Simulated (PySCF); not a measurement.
# How long does PBE0 take for C7H9NS?

C7H9NS (SMILES c1nscc1C1CCC1) has 18 atoms, and is taken here as neutral and with spin multiplicity 1. An NMR calculation at the PBE0/pcSseg-1 level (205 basis functions) took 37 s in PySCF, on 1 thread of an Arm Neoverse V1.

Neighbour distances include: N–S 1.63 Å, C–S 1.71 Å, C–N 1.30 Å, C–C 1.37 to 1.55 Å. NMR calculation with field gradients, computed with PySCF 2.14.0 (with in-house routines). Settings: pcSseg-1 (205 functions); density fitting. PBE0 took 37 s on 1 thread of an Arm Neoverse V1. Result: mean C shielding 104.7 ppm, mean H shielding 27.87 ppm, HOMO–LUMO gap 6.46 eV.

Another geometry was used too. Neighbour distances include: N–S 1.66 Å, C–S 1.71 Å, C–N 1.31 Å, C–C 1.38 to 1.55 Å. TDDFT calculation with polarisability, run with PySCF 2.14.0 (with in-house routines). Settings: def2-SVPD (259 functions); density fitting; continuum solvent, chloroform. CAM-B3LYP (6 singlets) took 2.5 min on 1 thread of an Intel Xeon at 2.5 GHz. Result: lowest singlet excitation 5.43 eV, HOMO–LUMO gap 8.54 eV.

Each time is the wall time of a single run on a shared host, where other jobs can slow it. Results belong to these settings; their convergence is not shown here.
